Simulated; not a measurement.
# How long does CCSD(T) take for ZnGeH3?

ZnGeH3 has 5 atoms, and is taken here with a charge of +1 and with spin multiplicity 1. A run at the CCSD(T)/def2-TZVPP level (154 basis functions) needed 32 s, on 2 threads of an Arm Neoverse V1.

Neighbour distances: Zn–Ge 2.81 Å, Ge–H 1.68 Å, Zn–H 1.52 Å. Single points, computed with an electronic-structure code. Settings: def2-TZVPP (154 functions). Each run used 2 threads of an Arm Neoverse V1.

| Method | Energy (hartree) | Correlation energy (hartree) | HOMO–LUMO gap (eV) | Wall time | Notes |
| --- | --- | --- | --- | --- | --- |
| PBE-D4 | −3857.28858 | – | – | 1.9 s |  |
| r²SCAN-D4 | −3857.84195 | – | – | 4.1 s |  |
| B3LYP-D4 | −3857.98114 | – | – | 3.3 s |  |
| PBE0-D4 | −3857.35788 | – | 4.17 | 2.8 s |  |
| ωB97M-V | −3857.64858 | – | – | 9.0 s |  |
| CCSD(T) | −3855.34189 | −0.73273 | – | 32 s | 18 frozen orbitals |

On like hardware and at like settings, r²SCAN-D4 took about 2.1 times as long as PBE-D4, ωB97M-V about 4.6 times and CCSD(T) about 16 times.

The CCSD(T) run was launched with `dft run in.yaml --threads 2 --pin off --events-out ev --progress --plain --max-ram 4352MiB`.

Each time is the wall time of a single run on a host shared with other jobs, which makes it rough. The times of the program are those of a development build of December 2026. Unless noted, its times include a search for a lower state from other starts. Results belong to these settings; their convergence is not shown here.
